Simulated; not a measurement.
# What PBE and CCSD(T) cost for C2H5OSi

C2H5OSi has 9 atoms, and is taken here with a charge of +1 and with spin multiplicity 1. A run at the CCSD(T)/def2-TZVPP level (205 basis functions) took 69 s, on 2 threads of a virtual AMD Turin.

Neighbour distances include: Si–O 1.85 Å, Si–C 1.72 Å, C–C 1.30 Å, Si–H 1.47 Å. Single points, run with an electronic-structure code. Settings: def2-TZVPP (205 functions). Hardware for each run: 2 threads of a virtual AMD Turin.
- PBE-D4: 2.6 s; energy −443.32528 hartree
- r²SCAN-D4: 4.4 s; energy −443.54120 hartree
- B3LYP-D4: 3.4 s; energy −443.68782 hartree
- PBE0-D4: 3.6 s; energy −443.35249 hartree, HOMO–LUMO gap 4.36 eV
- ωB97M-V: 7.5 s; energy −443.56679 hartree
- CCSD(T) (8 frozen orbitals): 69 s; energy −442.90483 hartree, correlation energy −0.73129 hartree

At the same numerical settings on the same kind of machine, r²SCAN-D4 took about 1.7 times as long as PBE-D4, ωB97M-V about 2.9 times and CCSD(T) about 27 times.

The CCSD(T) run was launched with `dft run in.yaml --threads 2 --pin off --events-out ev --progress --plain --max-ram 4352MiB`.

Each time is the wall time of a single run on a host shared with other jobs, which makes it rough. The times of the program are those of a development build of December 2026. Unless noted, its times include a search for a lower state from other starts. The results hold for the settings shown, and need not be converged.
